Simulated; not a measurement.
CH5ISn at 3 levels of theory: results, times and hardware

CH5ISn has 8 atoms, and is taken here with a charge of +1 and with spin multiplicity 2. A run at the PBE0-D4/def2-TZVP level (161 basis functions) took 8.0 s, on 4 threads of an Arm Neoverse V2, building on an earlier run. Every run below took under a minute.

Neighbour distances: Sn–I 2.71 Å, Sn–C 2.14 Å, Sn–H 1.71 Å, C–H 1.10 Å. Single points, computed with an electronic-structure code. Settings: def2-TZVP (161 functions); unrestricted; no search from other starts; core potential; started from an earlier run. Each one ran with 4 threads of an Arm Neoverse V2.

Method     Energy (hartree)  Wall time
PBE-D4     −552.75825        5.5 s
r²SCAN-D4  −553.00026        14 s
PBE0-D4    −552.79821        8.0 s

No ratio to PBE-D4 is drawn for r²SCAN-D4 or PBE0-D4, because of a start from an earlier run.

The PBE0-D4 run was launched with:
    dft run in.yaml --threads 4 --pin off --events-out ev --progress --plain --max-ram 3916MiB

Times are wall-clock times, each measured once on a shared host, where other jobs can slow it. The program was a development build of December 2026, and later builds may differ in speed. The results hold for the settings shown, and need not be converged.
